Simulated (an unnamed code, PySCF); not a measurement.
What r²SCAN and CCSD(T) cost for C4H5BCl2

C4H5BCl2 (SMILES C=C=C(C)B(Cl)Cl) has 12 atoms, and is taken here as neutral and with spin multiplicity 1. A run at the CCSD(T)/def2-SVP level (131 basis functions) finished in 13 s in the unnamed code, on 4 threads of an Arm Neoverse V2.

Neighbour distances: B–Cl 1.76 to 1.77 Å, C–C 1.31 to 1.52 Å, B–C 1.55 Å, C–H 1.10 to 1.11 Å. Single points, computed with the unnamed code. Each one ran with 4 threads of an Arm Neoverse V2.

Method   Basis                       Energy (hartree)  Correlation energy (hartree)  Wall time  Notes
MP2      def2-TZVPP (309 functions)  −1099.30700       −1.11417                      7.2 s      15 frozen orbitals
CCSD(T)  def2-SVP (131 functions)    −1098.66065       −0.97306                      13 s       15 frozen orbitals

No cost ratio is given, since the runs differ in settings.

Another geometry was used too. Neighbour distances: B–Cl 1.72 to 1.73 Å, C–C 1.29 to 1.51 Å, B–C 1.55 Å, C–H 1.08 to 1.09 Å. TDDFT calculation with polarisability, computed with PySCF 2.14.0 (with in-house routines). Settings: def2-SVPD (194 functions); density fitting; PBE0 (6 singlets and 2 triplets). Result: lowest singlet excitation 4.57 eV, HOMO–LUMO gap 5.95 eV.

Neighbour distances: B–Cl 1.72 to 1.73 Å, C–C 1.29 to 1.51 Å, B–C 1.55 Å, C–H 1.08 to 1.09 Å. Single point, computed with the unnamed code. Settings: def2-SVP (131 functions); no search from other starts. r²SCAN-D4 took 1.4 s on 4 threads of an Arm Neoverse V2. Result: energy −1100.13811 hartree.

The CCSD(T)/def2-SVP run was launched with:
    dft run input.yaml --threads 4 --pin off --max-ram 7830MiB --events-out events.jsonl --progress --plain --runs-dir runs

Each time is the wall time of a single run on a host shared with other jobs, which makes it rough. The times of the unnamed code are those of a development build of December 2026. Unless noted, its times include a search for a lower state from other starts. Results belong to these settings; their convergence is not shown here.
